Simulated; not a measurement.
# ZnBGePH3 at 2 levels of theory: results, times and hardware

ZnBGePH3 has 7 atoms, and is taken here with a charge of +1 and with spin multiplicity 1. A run at the r²SCAN-D4/def2-SVP level (110 basis functions) finished in 1.9 s, on 2 threads of an Intel Xeon at 2.7 GHz. Every run below took under ten seconds.

Neighbour distances include: Ge–P 2.49 Å, Zn–P 2.39 Å, B–P 1.83 Å, Ge–H 1.64 Å. Single points, computed with an electronic-structure code. Each one ran with 2 threads of an Intel Xeon at 2.7 GHz.

| Method | Basis | Energy (hartree) | Wall time | Notes |
| --- | --- | --- | --- | --- |
| r²SCAN-D4 | def2-SVP (110 functions) | −4223.37130 | 1.9 s | no search from other starts |
| HF | STO-3G (53 functions) | −4171.85573 | 2.8 s |  |

No ratio is drawn from the two times, since the runs differ in settings.

The r²SCAN-D4/def2-SVP run was launched with `dft run input.yaml --threads 2 --pin off --max-ram 4350MiB --events-out events.jsonl --progress --plain --runs-dir runs`.

Each time is the wall time of a single run on a host shared with other jobs, which makes it rough. The times of the program are those of a development build of December 2026. Unless noted, its times include a search for a lower state from other starts. Results belong to these settings; their convergence is not shown here.
